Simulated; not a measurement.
# CH6Ge2S at 2 levels of theory: results, times and hardware

CH6Ge2S (SMILES [H][S+]=[Ge-][CH2][GeH3]) has 10 atoms, and is taken here as neutral and with spin multiplicity 1. A run at the r²SCAN-D4/def2-SVP level (126 basis functions) needed 6.9 s, on 2 threads of an AMD EPYC (Zen 3).

Neighbour distances include: Ge–S 2.25 Å, Ge–C 1.97 to 2.05 Å, Ge–H 1.50 Å, S–H 1.33 Å. Single points, run with an electronic-structure code. Hardware for each run: 2 threads of an AMD EPYC (Zen 3).
- r²SCAN-D4 (def2-SVP, 126 functions; no search from other starts): 6.9 s; energy −4593.17660 hartree
- HF (STO-3G, 56 functions): 1.7 s; energy −4537.58948 hartree

No cost ratio is given, since the runs differ in settings.

The r²SCAN-D4/def2-SVP run was launched with `dft run input.yaml --threads 2 --pin off --max-ram 4350MiB --events-out events.jsonl --progress --plain --runs-dir runs`.

Times are wall-clock times, each measured once on a shared host, where other jobs can slow it. The program was a development build of December 2026, and later builds may differ in speed. Unless noted, its times include a search for a lower state from other starts. The results hold for the settings shown, and need not be converged.
